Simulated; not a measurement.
# The cost of calculations on Al2H2IBr

Al2H2IBr has 6 atoms, and is taken here as neutral and with spin multiplicity 1. A run at the B3LYP/def2-TZVP level (184 basis functions) took 9.6 s, on 1 thread of an Intel Xeon at 2.7 GHz. Every run below took under a minute.

Neighbour distances: Al–I 2.53 Å, Al–Br 2.27 Å, Al–Al 2.55 Å, Al–H 1.57 Å. Single points, computed with an electronic-structure code. Settings: def2-TZVP (184 functions); core potential. Each one ran with 1 thread of an Intel Xeon at 2.7 GHz.
- PBE-D3(BJ): 6.0 s; energy −3357.36794 hartree
- B97M-V: 19 s; energy −3357.44539 hartree
- HF: 10 s; energy −3354.19748 hartree
- B3LYP: 9.6 s; energy −3358.20695 hartree
- ωB97X-V: 36 s; energy −3357.70410 hartree

With matching settings and hardware, B3LYP took about 1.6 times as long as PBE-D3(BJ). No ratio to PBE-D3(BJ) is drawn for B97M-V, since the runs differ in settings.

The B3LYP run was launched with `dft run molecule.yaml --threads 1 --pin off --max-ram 2610MiB --events-out events.jsonl --progress --plain --runs-dir runs`.

Times are wall-clock times, each measured once on a shared host, where other jobs can slow it. The program was a development build of December 2026, and later builds may differ in speed. Unless noted, its times include a search for a lower state from other starts. The results hold for the settings shown, and need not be converged.
